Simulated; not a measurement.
CH4BFN at 5 levels of theory: results, times and hardware

CH4BFN (SMILES C=[NH+]BF) has 8 atoms, and is taken here with a charge of +1 and with spin multiplicity 1. A run at the CCSD(T)/def2-TZVP level (148 basis functions) needed 15 s, on 1 thread of an Intel Xeon 6975P-C (Granite Rapids). Every run below took under a minute.

Neighbour distances include: B–F 1.29 Å, C–N 1.29 Å, B–N 1.52 Å, N–H 1.03 Å. Single points, run with an electronic-structure code. Each run used 1 thread of an Intel Xeon 6975P-C (Granite Rapids).

Method   Basis                       Energy (hartree)  Correlation energy (hartree)  HOMO–LUMO gap (eV)  Wall time  Notes
PBE0     def2-TZVPD (187 functions)  −219.58394        –                             7.25                3.3 s      also forces
CCSD(T)  def2-TZVP (148 functions)   −219.41327        −0.72962                      –                   15 s       4 frozen orbitals

No cost ratio is given, since the runs differ in settings.

Neighbour distances at the start include: B–F 1.30 Å, C–N 1.29 Å, B–N 1.53 Å, N–H 1.04 Å. Geometry optimisations, computed with an electronic-structure code. Settings: def2-TZVP (148 functions). Hardware for each run: 1 thread of an Arm Neoverse V2.

Method   Energy (hartree)  Wall time
PBE-D4   −219.57240        22 s
PBE0-D4  −219.58638        36 s

No cost ratio is given, because of possibly different numbers of steps.

Another geometry was used too. Neighbour distances include: B–F 1.28 Å, C–N 1.27 Å, B–N 1.51 Å, N–H 1.02 Å. Single point, run with an electronic-structure code. Settings: def2-SVP (76 functions); no search from other starts. r²SCAN-D4 took 0.82 s on 1 thread of an Intel Xeon 6975P-C (Granite Rapids). Result: energy −219.45292 hartree, HOMO–LUMO gap 5.03 eV.

The CCSD(T)/def2-TZVP run was launched with:
    dft run input.yaml --threads 1 --pin off --max-ram 2610MiB --events-out events.jsonl --progress --plain --runs-dir runs

Each time is the wall time of a single run on a shared host, where other jobs can slow it. The program was a development build of December 2026, and later builds may differ in speed. Unless noted, its times include a search for a lower state from other starts. Results belong to these settings; their convergence is not shown here.
